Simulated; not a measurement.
# The cost of calculations on AlAs

AlAs has 2 atoms, and is taken here as neutral and with spin multiplicity 3, which need not be its ground state. A run at the full CI/cc-pVDZ level (45 basis functions) needed 12 s, on one NVIDIA H100 GPU and 2 threads of an AMD EPYC 7R13 (Zen 3). Every run below took under a minute.

Neighbour distances: Al–As 2.42 Å. Single points, run with an electronic-structure code.

| Method | Basis | Energy (hartree) | Correlation energy (hartree) | Dipole (D) | Wall time | Hardware | Notes |
| --- | --- | --- | --- | --- | --- | --- | --- |
| BLYP | aug-cc-pVTZ (109 functions) | −2478.35582 | – | – | 9.0 s | 1 × NVIDIA H100 + 2 threads, AMD EPYC 7R13 (Zen 3) | unrestricted |
| PBE | aug-cc-pVTZ (109 functions) | −2477.82563 | – | – | 7.0 s | 1 × NVIDIA H100 + 2 threads, AMD EPYC 7R13 (Zen 3) | unrestricted |
| r²SCAN | aug-cc-pVTZ (109 functions) | −2478.25650 | – | 2.45 | 7.0 s | 1 × NVIDIA H100 + 2 threads, AMD EPYC 7R13 (Zen 3) | unrestricted; also forces |
| HF | aug-cc-pVTZ (109 functions) | −2476.15216 | – | – | 19 s | 1 thread, AMD EPYC 7R13 (Zen 3) | unrestricted |
| B3LYP | aug-cc-pVTZ (109 functions) | −2478.35817 | – | – | 6.0 s | 1 × NVIDIA H100 + 2 threads, AMD EPYC 7R13 (Zen 3) | unrestricted |
| PBE0 | aug-cc-pVTZ (109 functions) | −2477.90994 | – | 1.30 | 7.0 s | 1 × NVIDIA H100 + 2 threads, AMD EPYC 7R13 (Zen 3) | unrestricted; also forces |
| ωB97M-V | aug-cc-pVTZ (109 functions) | −2478.16169 | – | 0.78 | 8.0 s | 1 × NVIDIA H100 + 2 threads, AMD EPYC 7R13 (Zen 3) | unrestricted; also forces |
| B2PLYP | aug-cc-pVTZ (109 functions) | −2477.76821 | – | – | 7.5 s | 1 × NVIDIA H100 + 2 threads, AMD EPYC 7R13 (Zen 3) | 19 frozen orbitals; unrestricted |
| RPA@PBE | aug-cc-pVTZ (109 functions) | −2476.41914 | −0.31134 | – | 6.5 s | 1 × NVIDIA H100 + 2 threads, AMD EPYC 7R13 (Zen 3) | 19 frozen orbitals; unrestricted |
| FIC-NEVPT4(SD)(6,7) | 6-31G (42 functions) | −2475.80105 | – | – | 26 s | 1 thread, AMD EPYC | frozen core; restricted open-shell |
| CCSD(T) | aug-cc-pVTZ (109 functions) | −2476.32584 | −0.17949 | – | 19 s | 1 × NVIDIA H100 + 2 threads, AMD EPYC 7R13 (Zen 3) | 19 frozen orbitals; restricted open-shell; also forces |
| CCSDT(Q) | aug-cc-pVTZ (109 functions) | −2476.32743 | −0.18108 | – | 41 s | 1 × NVIDIA H100 + 2 threads, AMD EPYC 7R13 (Zen 3) | 19 frozen orbitals; restricted open-shell |

No ratio to PBE/aug-cc-pVTZ is drawn for the higher levels, because of different hardware or settings or searches for a lower state. ⟨S²⟩ of the unrestricted determinant reaches 2.20, against 2.00 for a pure spin state. CCSDT(Q)/aug-cc-pVTZ lies 1.59 millihartree below CCSD(T)/aug-cc-pVTZ.

Another geometry was used too. Neighbour distances: Al–As 2.16 Å. Single points, run with an electronic-structure code.

| Method | Basis | Energy (hartree) | Wall time | Hardware | Notes |
| --- | --- | --- | --- | --- | --- |
| PBE | 6-31G (42 functions) | −2477.38377 | 2.4 s | 1 thread, Arm Neoverse V2 | unrestricted |
| full CI | cc-pVDZ (45 functions) | −2476.20024 | 12 s | 1 × NVIDIA H100 + 2 threads, AMD EPYC 7R13 (Zen 3) | 19 frozen orbitals; restricted open-shell |

No cost ratio is given, since the runs differ in hardware and settings.

Another geometry was used too. Neighbour distances: Al–As 2.22 Å. Single points, run with an electronic-structure code. Settings: aug-cc-pVDZ (63 functions); unrestricted. Hardware for each run: 1 thread of an Intel Xeon at 2.5 GHz.

| Method | Energy (hartree) | Correlation energy (hartree) | Wall time | Notes |
| --- | --- | --- | --- | --- |
| PBE | −2477.74695 | – | 23 s |  |
| MP2 | −2476.16573 | −0.10664 | 42 s | 19 frozen orbitals; also forces |

No ratio is drawn from the two times, since the runs differ in settings. ⟨S²⟩ of the unrestricted determinant reaches 2.25, against 2.00 for a pure spin state. A busy host probably lengthened the runs of PBE and MP2.

The full CI/cc-pVDZ run was launched with `dft run in.yaml --threads 2 --pin off --events-out ev --progress --plain --max-ram 24576MiB --backend cuda --devices 0, --max-vram 18GiB`.

Times are wall-clock times, each measured once on a shared host, where other jobs can slow it. Other jobs may have used the GPU too. The program was a development build of December 2026, and later builds may differ in speed. Unless noted, its times include a search for a lower state from other starts. Results belong to these settings; their convergence is not shown here.
